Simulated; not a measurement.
# C2H8InNO: results and run times by method

C2H8InNO (SMILES C[O][In]([CH3])[NH2]) has 13 atoms, and is taken here as neutral and with spin multiplicity 1. A run at the CCSD(T)/def2-TZVPP level (286 basis functions) needed 18 s, on one NVIDIA H100 GPU and 2 threads of an AMD EPYC 7R13 (Zen 3).

Neighbour distances include: In–O 2.00 Å, In–N 2.02 Å, In–C 2.13 Å, C–O 1.40 Å. Single points, run with an electronic-structure code. Settings: core potential. Each one ran with one NVIDIA H100 GPU and 2 threads of an AMD EPYC 7R13 (Zen 3).

| Method | Basis | Energy (hartree) | Correlation energy (hartree) | HOMO–LUMO gap (eV) | Dipole (D) | Wall time | Notes |
| --- | --- | --- | --- | --- | --- | --- | --- |
| LDA | def2-TZVPP (286 functions) | −399.15657 | – | 3.93 | – | 4.7 s |  |
| revPBE-D4 | def2-TZVPP (286 functions) | −401.24177 | – | 4.01 | – | 12 s |  |
| B97M-V | def2-TZVPP (286 functions) | −401.20248 | – | 4.38 | – | 12 s |  |
| r²SCAN-D4 | def2-TZVPP (286 functions) | −401.18890 | – | 4.55 | 2.25 | 15 s | also forces |
| HSE06-D4 | def2-TZVPP (286 functions) | −400.98166 | – | 5.47 | – | 7.0 s |  |
| PBE0-D4 | def2-TZVPP (286 functions) | −400.99486 | – | 6.24 | – | 7.0 s |  |
| r²SCAN0-D4 | def2-TZVPP (286 functions) | −401.12673 | – | 6.63 | – | 5.5 s |  |
| B2PLYP | def2-TZVPP (286 functions) | −400.85230 | – | – | – | 8.5 s | 8 frozen orbitals |
| MP2 | def2-QZVPP (550 functions) | −400.37127 | −1.35388 | – | – | 15 s | 8 frozen orbitals |
| RPA@PBE | def2-TZVPP (286 functions) | −400.66550 | −1.72918 | – | – | 22 s | 8 frozen orbitals |
| CCSD(T) | def2-TZVPP (286 functions) | −400.17993 | −1.17488 | – | – | 18 s | 8 frozen orbitals |

No ratio to LDA/def2-TZVPP is drawn for the higher levels, because of different settings or a GPU on a shared host. A busy host probably lengthened these runs.

The CCSD(T)/def2-TZVPP run was launched with `dft run in.yaml --threads 2 --pin off --events-out ev --progress --plain --max-ram 32768MiB --backend cuda --devices 0, --max-vram 18GiB`.

Each time is the wall time of a single run on a shared host, where other jobs can slow it. Other jobs may have used the GPU too. The times of the program are those of a development build of December 2026. Unless noted, its times include a search for a lower state from other starts. Results belong to these settings; their convergence is not shown here.
